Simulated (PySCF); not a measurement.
# Timings for C2H5ClS: CAM-B3LYP and PBE0

C2H5ClS (SMILES C=S.CCl) has 9 atoms, and is taken here as neutral and with spin multiplicity 1. An NMR calculation at the PBE0/pcSseg-2 level (228 basis functions) finished in 26 s in PySCF, on 1 thread of an Arm Neoverse V2. Every run below took under a minute.

Neighbour distances: C–Cl 1.79 Å, C–S 1.61 Å, C–H 1.10 Å. No bond of normal length joins CH3Cl and CH2S, which come within 2.62 Å. TDDFT calculation with polarisability, computed with PySCF 2.14.0 (with in-house routines). Settings: def2-SVPD (134 functions); density fitting. CAM-B3LYP (6 singlets and 2 triplets) took 12 s on 1 thread of an Arm Neoverse V2. Result: lowest singlet excitation 2.26 eV, HOMO–LUMO gap 6.67 eV.

The geometry is the same as above. NMR calculation with field gradients and a triplet excitation, computed with PySCF 2.14.0 (with in-house routines). Settings: pcSseg-2 (228 functions); density fitting. PBE0 took 26 s on 1 thread of an Arm Neoverse V2. Result: mean C shielding 29.7 ppm, mean H shielding 24.34 ppm, HOMO–LUMO gap 4.14 eV.

Each time is the wall time of a single run on a host shared with other jobs, which makes it rough. Results belong to these settings; their convergence is not shown here.
